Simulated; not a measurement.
# How long does CCSD(T) take for C5H4BF3S?

C5H4BF3S (SMILES FC(F)(F)B1C=CC=C1S) has 14 atoms, and is taken here as neutral and with spin multiplicity 1. A run at the CCSD(T)/def2-SVP level (164 basis functions) took 6.1 min, on 2 threads of an Arm Neoverse N1. Every run below took under ten minutes.

Neighbour distances include: C–S 1.73 Å, C–F 1.33 to 1.35 Å, C–C 1.35 to 1.49 Å, B–C 1.54 to 1.61 Å. Single points, run with an electronic-structure code. Each run used 2 threads of an Arm Neoverse N1.
- MP2 (def2-TZVPP, 377 functions; 14 frozen orbitals): 80 s; energy −914.16242 hartree, correlation energy −1.77986 hartree
- CCSD(T) (def2-SVP, 164 functions; 14 frozen orbitals): 6.1 min; energy −913.12972 hartree, correlation energy −1.49678 hartree

No cost ratio is given, since the runs differ in settings.

Another geometry was used too. Neighbour distances include: C–S 1.74 Å, C–F 1.35 to 1.36 Å, C–C 1.35 to 1.46 Å, B–C 1.52 to 1.61 Å. Single point, computed with an electronic-structure code. Settings: def2-SVP (164 functions); no search from other starts. r²SCAN-D4 took 8.4 s on 2 threads of an Arm Neoverse N1. Result: energy −914.67575 hartree, HOMO–LUMO gap 1.09 eV.

The CCSD(T)/def2-SVP run was launched with `dft run input.yaml --threads 2 --pin off --max-ram 5220MiB --events-out events.jsonl --progress --plain --runs-dir runs`.

Times are wall-clock times, each measured once on a shared host, where other jobs can slow it. The program was a development build of December 2026, and later builds may differ in speed. Unless noted, its times include a search for a lower state from other starts. The results hold for the settings shown, and need not be converged.
